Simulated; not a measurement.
# What PBE and CCSD(T) cost for C8H8CuN2O2

C8H8CuN2O2 has 21 atoms, and is taken here as neutral and with spin multiplicity 4, which need not be its ground state. A run at the CCSD(T)/def2-SVP level (239 basis functions) finished in 43 s, on one NVIDIA H100 GPU and 2 threads of an AMD EPYC 7R13 (Zen 3), building on an earlier run.

Neighbour distances include: Cu–O 1.97 Å, Cu–N 1.94 Å, C–O 1.28 Å, C–N 1.33 Å. Single points, computed with an electronic-structure code. Settings: unrestricted; no search from other starts. Hardware for each run: one NVIDIA H100 GPU and 2 threads of an AMD EPYC 7R13 (Zen 3).

| Method | Basis | Energy (hartree) | Correlation energy (hartree) | Wall time | Notes |
| --- | --- | --- | --- | --- | --- |
| PBE-D4 | def2-TZVP (465 functions) | −2209.48934 | – | 10 s | density fitting; started from an earlier run |
| r²SCAN-D4 | def2-TZVP (465 functions) | −2210.07782 | – | 8.0 s | density fitting; started from an earlier run |
| HF | STO-3G (86 functions) | −2179.63413 | – | 6.0 s |  |
| CAM-B3LYP-D4 | def2-TZVP (465 functions) | −2210.22926 | – | 9.6 s | density fitting; started from an earlier run |
| HSE06-D4 | def2-TZVP (465 functions) | −2209.46259 | – | 9.5 s | density fitting; started from an earlier run |
| PBE0-D4 | def2-TZVP (465 functions) | −2209.49581 | – | 9.5 s | density fitting; started from an earlier run |
| MP2 | def2-TZVP (465 functions) | −2207.83684 | −2.40920 | 13 s | 21 frozen orbitals; started from an earlier run |
| RPA@PBE | def2-TZVP (465 functions) | −2208.97744 | −3.79814 | 11 s | 21 frozen orbitals; started from an earlier run |
| CCSD(T) | def2-SVP (239 functions) | −2206.63779 | −2.08199 | 43 s | 21 frozen orbitals; started from an earlier run |

No ratio to PBE-D4/def2-TZVP is drawn for the higher levels, because of different settings or a start from an earlier run. ⟨S²⟩ of the unrestricted determinant reaches 4.85, against 3.75 for a pure spin state.

The CCSD(T)/def2-SVP run was launched with `dft run in.yaml --threads 2 --pin off --events-out ev --progress --plain --max-ram 32768MiB --backend cuda --devices 0, --max-vram 18GiB`.

Each time is the wall time of a single run on a host shared with other jobs, which makes it rough. Other jobs may have used the GPU too. The program was a development build of December 2026, and later builds may differ in speed. The results hold for the settings shown, and need not be converged.
